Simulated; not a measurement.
Timings for W19Se35: PBE, HSE06 and more

The system is a supercell of composition W19Se35. A run at the HSE06 level (54 atoms, 1×1×1 shifted k mesh) took 47 s, on one NVIDIA H100 GPU and 2 threads of an AMD EPYC 7R13 (Zen 3), building on an earlier run. Every run below took under a minute.

Cell: 54 atoms, edges of 9.750, 9.750 and 12.826 Å, angles of 90°, 90° and 120°, 19.55 Å³ per atom. Single points with forces, computed with an electronic-structure code. Settings: a 1×1×1 shifted k mesh; no spin polarisation. Each run used one NVIDIA H100 GPU and 2 threads of an AMD EPYC 7R13 (Zen 3).

Method  Basis                         Gap (eV)  Largest force (eV/Å)  Wall time  Notes
LDA     PAW (an earlier set), 420 eV  0.17      0.810                 4.1 s
PBE     PAW (an earlier set), 550 eV  0.20      0.025                 9.5 s
r²SCAN  PAW (an earlier set), 500 eV  0.31      0.441                 6.2 s
HSE06   PAW (an earlier set), 420 eV  –         0.637                 47 s       started from an earlier run; also populations and analysis of states

No ratio to PBE is drawn for r²SCAN or HSE06, since the runs differ in settings. At one k point in this cell, the results of HSE06 may be off.

Each time is the wall time of a single run on a shared host, where other jobs can slow it. Other jobs may have used the GPU too. The program was a development build of December 2026, and later builds may differ in speed. Gaps lie between the cell's highest filled and lowest empty level on the k mesh. The 1×1×1 mesh is coarse, and a denser one would cost more. The results hold for the settings shown, and need not be converged.
